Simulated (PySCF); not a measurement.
# Timings for C4H8B2O: PBE0 and B3LYP

C4H8B2O (SMILES BCB(C#C)OC) has 15 atoms, and is taken here as neutral and with spin multiplicity 1. A TDDFT calculation at the B3LYP/def2-SVPD level (207 basis functions) finished in 54 s in PySCF, on 1 thread of an AMD EPYC.

Neighbour distances include: C–O 1.41 Å, B–O 1.35 Å, C–C 1.22 Å, B–C 1.54 to 1.59 Å. TDDFT calculation with polarisability, run with PySCF 2.14.0 (with in-house routines). Settings: def2-SVPD (207 functions); density fitting; continuum solvent, cyclohexane. B3LYP (6 singlets) took 54 s on 1 thread of an AMD EPYC. Result: lowest singlet excitation 4.73 eV, HOMO–LUMO gap 5.86 eV.

The geometry is the same as above. NMR calculation, computed with PySCF 2.14.0 (with in-house routines). Settings: pcSseg-1 (159 functions); density fitting; continuum solvent, methanol. PBE0 took 39 s on 1 thread of an AMD EPYC. Result: mean C shielding 109.4 ppm, mean H shielding 26.59 ppm, HOMO–LUMO gap 6.42 eV.

Times are wall-clock times, each measured once on a host shared with other jobs, which makes it rough. Results belong to these settings; their convergence is not shown here.
